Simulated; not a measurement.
# GaSi2PH8: results and run times by method

GaSi2PH8 (SMILES [SiH3][PH][GaH][SiH3]) has 12 atoms, and is taken here as neutral and with spin multiplicity 1. A run at the CCSD(T)/def2-TZVPP level (286 basis functions) needed 4.6 min, on 4 threads of an Arm Neoverse V2.

Neighbour distances include: Ga–P 2.31 Å, Ga–Si 2.41 Å, Si–P 2.24 Å, Ga–H 1.57 Å. Single points, run with an electronic-structure code. Each one ran with 4 threads of an Arm Neoverse V2.

| Method | Basis | Energy (hartree) | Correlation energy (hartree) | HOMO–LUMO gap (eV) | Dipole (D) | Wall time | Notes |
| --- | --- | --- | --- | --- | --- | --- | --- |
| LDA | def2-TZVPP (286 functions) | −2843.35075 | – | 3.15 | – | 1.8 s |  |
| BLYP-D4 | def2-TZVPP (286 functions) | −2850.10130 | – | 3.22 | – | 2.8 s |  |
| B97M-V | def2-TZVPP (286 functions) | −2849.43661 | – | 3.61 | – | 16 s |  |
| r²SCAN-D4 | def2-TZVPP (286 functions) | −2849.94558 | – | 3.67 | 0.53 | 7.5 s | also forces |
| HSE06-D4 | def2-TZVPP (286 functions) | −2849.39132 | – | 4.27 | – | 6.0 s |  |
| PBE0-D4 | def2-TZVPP (286 functions) | −2849.41362 | – | 5.02 | – | 5.5 s |  |
| r²SCANh-D4 | def2-TZVPP (286 functions) | −2849.93041 | – | 4.30 | – | 9.0 s |  |
| B2PLYP | def2-TZVPP (286 functions) | −2849.29185 | – | – | – | 9.0 s | 24 frozen orbitals |
| MP2 | def2-QZVPP (539 functions) | −2847.53942 | −0.92309 | – | – | 34 s | 24 frozen orbitals |
| RPA@PBE | def2-TZVPP (286 functions) | −2847.64896 | −1.18043 | – | – | 7.0 s | 24 frozen orbitals |
| CCSD(T) | def2-TZVPP (286 functions) | −2847.28663 | −0.73809 | – | – | 4.6 min | 24 frozen orbitals |

On like hardware and at like settings, B2PLYP/def2-TZVPP took about 5.0 times as long as LDA/def2-TZVPP, RPA@PBE/def2-TZVPP about 3.9 times and CCSD(T)/def2-TZVPP about 150 times. No ratio to LDA/def2-TZVPP is drawn for r²SCAN-D4/def2-TZVPP or MP2/def2-QZVPP, since the runs differ in settings.

The CCSD(T)/def2-TZVPP run was launched with `dft run in.yaml --threads 4 --pin off --events-out ev --progress --plain --max-ram 10444MiB`.

Times are wall-clock times, each measured once on a host shared with other jobs, which makes it rough. The times of the program are those of a development build of December 2026. Unless noted, its times include a search for a lower state from other starts. The results hold for the settings shown, and need not be converged.
